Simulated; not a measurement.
# The cost of calculations on CHSi

CHSi has 3 atoms, and is taken here with a charge of +1 and with spin multiplicity 1. A run at the CCSD(T)/def2-QZVPP level (157 basis functions) needed 6.5 s, on one NVIDIA H100 GPU and 1 thread of an AMD EPYC 7R13 (Zen 3).

Neighbour distances: Si–C 1.68 Å, C–H 1.08 Å. Single points, computed with an electronic-structure code.

| Method | Basis | Energy (hartree) | Correlation energy (hartree) | Wall time | Hardware | Notes |
| --- | --- | --- | --- | --- | --- | --- |
| PBE | cc-pVTZ (78 functions) | −327.52621 | – | 7.5 s | 1 thread, AMD EPYC 7R13 (Zen 3) | unrestricted |
| r²SCAN | cc-pVTZ (78 functions) | −327.68018 | – | 22 s | 1 thread, AMD EPYC 7R13 (Zen 3) | unrestricted |
| HF | cc-pVTZ (78 functions) | −326.98506 | – | 4.3 s | 1 thread, AMD EPYC 7R13 (Zen 3) | unrestricted |
| HSE06 | cc-pVTZ (78 functions) | −327.54944 | – | 10 s | 1 thread, AMD EPYC 7R13 (Zen 3) | unrestricted |
| PBE0 | cc-pVTZ (78 functions) | −327.55803 | – | 12 s | 1 thread, AMD EPYC 7R13 (Zen 3) | unrestricted |
| ωB97M-V | cc-pVTZ (78 functions) | −327.69782 | – | 25 s | 1 thread, AMD EPYC 7R13 (Zen 3) | unrestricted |
| B2PLYP | cc-pVTZ (78 functions) | −327.57900 | – | 18 s | 1 thread, AMD EPYC 7R13 (Zen 3) | 6 frozen orbitals; unrestricted |
| RPA@PBE | cc-pVTZ (78 functions) | −327.32310 | −0.35531 | 15 s | 1 thread, AMD EPYC 7R13 (Zen 3) | 6 frozen orbitals; unrestricted |
| CCSD(T) | cc-pVTZ (78 functions) | −327.16930 | −0.23382 | 6.0 s | 1 thread, AMD EPYC 7R13 (Zen 3) | 6 frozen orbitals |
| CCSD(T) | def2-QZVPP (157 functions) | −327.18818 | −0.24484 | 6.5 s | 1 × NVIDIA H100 + 1 thread, AMD EPYC 7R13 (Zen 3) | 6 frozen orbitals |
| full CI | 6-31G (24 functions) | −326.98372 | – | 17 s | 1 thread, Arm Neoverse V2 | 6 frozen orbitals |

No ratio to PBE/cc-pVTZ is drawn for the higher levels, because of different hardware or settings or searches for a lower state. ⟨S²⟩ of the unrestricted determinant reaches 1.01, against 0.00 for a pure spin state. A busy host probably lengthened the run of HSE06/cc-pVTZ.

The CCSD(T)/def2-QZVPP run was launched with `dft run in.yaml --threads 1 --pin off --events-out ev --progress --plain --max-ram 24576MiB --backend cuda --devices 0, --max-vram 18GiB`.

Times are wall-clock times, each measured once on a shared host, where other jobs can slow it. Other jobs may have used the GPU too. The times of the program are those of a development build of December 2026. Unless noted, its times include a search for a lower state from other starts. Results belong to these settings; their convergence is not shown here.
